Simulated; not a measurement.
# CH5AlOSi at 11 levels of theory: results, times and hardware

CH5AlOSi (SMILES O[SiH]1[CH2][AlH]1) has 9 atoms, and is taken here as neutral and with spin multiplicity 1. A run at the CCSD(T)/def2-TZVPP level (216 basis functions) needed 50 s, on 2 threads of an Intel Xeon Platinum 8488C (Sapphire Rapids). Every run below took under a minute.

Neighbour distances include: Al–Si 2.33 Å, Si–O 1.65 Å, Si–C 1.87 Å, Al–C 1.97 Å. Single points, run with an electronic-structure code. Each one ran with 2 threads of an Intel Xeon Platinum 8488C (Sapphire Rapids).

| Method | Basis | Energy (hartree) | Correlation energy (hartree) | HOMO–LUMO gap (eV) | Dipole (D) | Wall time | Notes |
| --- | --- | --- | --- | --- | --- | --- | --- |
| LDA | def2-TZVPP (216 functions) | −645.17855 | – | 2.26 | – | 1.8 s |  |
| BLYP-D4 | def2-TZVPP (216 functions) | −648.29113 | – | 2.40 | – | 2.8 s |  |
| B97M-V | def2-TZVPP (216 functions) | −648.16478 | – | 2.70 | – | 7.5 s |  |
| r²SCAN-D4 | def2-TZVPP (216 functions) | −648.20038 | – | 2.80 | 1.05 | 5.5 s | also forces |
| HSE06-D4 | def2-TZVPP (216 functions) | −647.93349 | – | 3.36 | – | 3.7 s |  |
| PBE0-D4 | def2-TZVPP (216 functions) | −647.95230 | – | 4.12 | – | 3.4 s |  |
| r²SCAN0-D4 | def2-TZVPP (216 functions) | −648.17594 | – | 4.37 | – | 5.5 s |  |
| PBE-QIDH | def2-TZVPP (216 functions) | −647.75508 | – | – | – | 6.5 s | 12 frozen orbitals |
| MP2 | def2-QZVPP (404 functions) | −647.21559 | −0.65301 | – | – | 20 s | 12 frozen orbitals |
| RPA@PBE | def2-TZVPP (216 functions) | −647.51816 | −1.02971 | – | – | 6.5 s | 12 frozen orbitals |
| CCSD(T) | def2-TZVPP (216 functions) | −647.21069 | −0.66963 | – | – | 50 s | 12 frozen orbitals |

At the same numerical settings on the same kind of machine, PBE-QIDH/def2-TZVPP took about 3.7 times as long as LDA/def2-TZVPP, RPA@PBE/def2-TZVPP about 3.7 times and CCSD(T)/def2-TZVPP about 28 times. No ratio to LDA/def2-TZVPP is drawn for r²SCAN-D4/def2-TZVPP or MP2/def2-QZVPP, since the runs differ in settings.

The CCSD(T)/def2-TZVPP run was launched with `dft run in.yaml --threads 2 --pin off --events-out ev --progress --plain --max-ram 4352MiB`.

Each time is the wall time of a single run on a shared host, where other jobs can slow it. The times of the program are those of a development build of December 2026. Unless noted, its times include a search for a lower state from other starts. Results belong to these settings; their convergence is not shown here.
